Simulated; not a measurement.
# C4H4ClF3S at 2 levels of theory: results, times and hardware

C4H4ClF3S (SMILES FCC(Cl)C(=S)C(F)F) has 13 atoms, and is taken here as neutral and with spin multiplicity 1. A run at the r²SCAN-D4/def2-SVP level (154 basis functions) took 2.9 s, on 4 threads of an Arm Neoverse V1. Every run below took under ten seconds.

Neighbour distances include: C–Cl 1.80 Å, C–S 1.61 Å, C–F 1.35 to 1.37 Å, C–C 1.50 to 1.52 Å. Single points, computed with an electronic-structure code. Each one ran with 4 threads of an Arm Neoverse V1.
- r²SCAN-D4 (def2-SVP, 154 functions; no search from other starts): 2.9 s; energy −1311.83331 hartree
- HF (STO-3G, 57 functions): 0.32 s; energy −1293.76531 hartree

No cost ratio is given, since the runs differ in settings.

The r²SCAN-D4/def2-SVP run was launched with `dft run input.yaml --threads 4 --pin off --max-ram 7830MiB --events-out events.jsonl --progress --plain --runs-dir runs`.

Each time is the wall time of a single run on a host shared with other jobs, which makes it rough. The times of the program are those of a development build of December 2026. Unless noted, its times include a search for a lower state from other starts. The results hold for the settings shown, and need not be converged.
